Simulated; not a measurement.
# Timings for BNH5O: PBE and PBE0

BNH5O has 8 atoms, and is taken here as neutral and with spin multiplicity 2. A run at the PBE0/def2-TZVPD level (159 basis functions) finished in 3.0 s, on 2 threads of an Arm Neoverse V2.

Neighbour distances include: B–O 1.31 Å, B–N 1.57 Å, O–H 0.97 Å, N–H 1.02 to 1.03 Å. Single point, run with an electronic-structure code. Settings: def2-TZVPD (159 functions); unrestricted; no search from other starts. PBE0 took 3.0 s on 2 threads of an Arm Neoverse V2. Result: energy −157.68062 hartree.

Neighbour distances at the start include: B–O 1.43 Å, B–N 1.69 Å, O–H 0.97 Å, N–H 1.04 to 1.05 Å. Geometry optimisation, run with an electronic-structure code. Settings: cc-pVDZ (67 functions); unrestricted. PBE-D4 took 23 s on 2 threads of an AMD EPYC 7R43 (Zen 3). Result: energy −157.62371 hartree, dipole 3.62 D.

The PBE0/def2-TZVPD run was launched with `dft run input.yaml --threads 2 --pin off --max-ram 4350MiB --events-out events.jsonl --progress --plain --runs-dir runs`.

Times are wall-clock times, each measured once on a host shared with other jobs, which makes it rough. The times of the program are those of a development build of December 2026. Unless noted, its times include a search for a lower state from other starts. The results hold for the settings shown, and need not be converged.
